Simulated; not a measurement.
# What PBE and r²SCAN cost for La35GaO54

The system is a supercell of composition La35GaO54 with a charge of +1 per cell. A run at the r²SCAN level (90 atoms, 1×1×1 k mesh) finished in 90 s, on 8 threads of an Intel Xeon 6975P-C (Granite Rapids).

Cell: 90 atoms, edges of 11.822, 11.822 and 12.376 Å, angles of 90°, 90° and 120°, 16.64 Å³ per atom. Single points with forces, run with an electronic-structure code. Settings: a 1×1×1 k mesh; spin-polarised; total moment held. Hardware for each run: 8 threads of an Intel Xeon 6975P-C (Granite Rapids).

| Method | Basis | Gap (eV) | Largest force (eV/Å) | Net moment (μB) | Wall time | Notes |
| --- | --- | --- | --- | --- | --- | --- |
| PBE | PAW (an earlier set), 420 eV | none | 0.025 | 1.00 | 14 s | started from an earlier run |
| r²SCAN | PAW (an earlier set), 500 eV | none | 0.350 | 1.00 | 90 s |  |

No ratio is drawn from the two times, since the runs differ in settings.

The r²SCAN run was launched with `dft run input.yaml --threads 8 --pin off --max-ram 19783MiB --backend cpu --events-out ev --progress --plain --runs-dir out`.

Times are wall-clock times, each measured once on a shared host, where other jobs can slow it. The program was a development build of December 2026, and later builds may differ in speed. With spin, its times can include a search for a lower state. The 1×1×1 mesh is coarse, and a denser one would cost more. The results hold for the settings shown, and need not be converged.
